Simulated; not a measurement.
# What HF and r²SCAN cost for AlSiH7SO

AlSiH7SO (SMILES [AlH3-][OH+][SiH2]S) has 11 atoms, and is taken here as neutral and with spin multiplicity 1. A run at the r²SCAN-D4/def2-SVP level (103 basis functions) finished in 1.9 s, on 2 threads of an Arm Neoverse V1. Every run below took under ten seconds.

Neighbour distances include: Si–S 2.11 Å, Si–O 1.69 Å, Al–O 1.90 Å, S–H 1.33 Å. Single points, run with an electronic-structure code. Each one ran with 2 threads of an Arm Neoverse V1.
- r²SCAN-D4 (def2-SVP, 103 functions; no search from other starts): 1.9 s; energy −1009.12166 hartree
- HF (STO-3G, 39 functions): 0.16 s; energy −995.74854 hartree

No ratio is drawn from the two times, since the runs differ in settings.

The r²SCAN-D4/def2-SVP run was launched with `dft run input.yaml --threads 2 --pin off --max-ram 4350MiB --events-out events.jsonl --progress --plain --runs-dir runs`.

Each time is the wall time of a single run on a shared host, where other jobs can slow it. The program was a development build of December 2026, and later builds may differ in speed. Unless noted, its times include a search for a lower state from other starts. Results belong to these settings; their convergence is not shown here.
